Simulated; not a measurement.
The cost of calculations on Ni4

Ni4 has 4 atoms, and is taken here as neutral and with spin multiplicity 3, which need not be its ground state. A run at the MP2/def2-TZVP level (180 basis functions) needed 51 s, on 4 threads of an Intel Xeon 6975P-C (Granite Rapids), building on an earlier run. Every run below took under a minute.

Neighbour distances: Ni–Ni 2.25 to 2.63 Å. Single points, computed with an electronic-structure code. Settings: unrestricted; no search from other starts. Hardware for each run: 4 threads of an Intel Xeon 6975P-C (Granite Rapids).

Method     Basis                      Energy (hartree)  Correlation energy (hartree)  Wall time  Notes
PBE-D4     def2-TZVP (180 functions)  −6032.45346       –                             9.0 s      started from an earlier run
B97M-V     def2-TZVP (180 functions)  −6032.02870       –                             49 s       started from an earlier run
r²SCAN-D4  def2-TZVP (180 functions)  −6033.27636       –                             28 s       started from an earlier run
HF         def2-TZVP (180 functions)  −6027.17494       –                             48 s       started from an earlier run
B3LYP-D4   6-31G (108 functions)      −6032.35574       –                             30 s
PBE0-D4    def2-TZVP (180 functions)  −6032.32216       –                             45 s       started from an earlier run
MP2        def2-TZVP (180 functions)  −6029.76054       −2.58560                      51 s       20 frozen orbitals; started from an earlier run

No ratio to PBE-D4/def2-TZVP is drawn for the higher levels, because of different settings or a start from an earlier run. ⟨S²⟩ of the unrestricted determinant reaches 4.42, against 2.00 for a pure spin state.

The MP2/def2-TZVP run was launched with:
    dft run in.yaml --threads 4 --pin off --events-out ev --progress --plain --max-ram 8704MiB

Each time is the wall time of a single run on a shared host, where other jobs can slow it. The times of the program are those of a development build of December 2026. The results hold for the settings shown, and need not be converged.
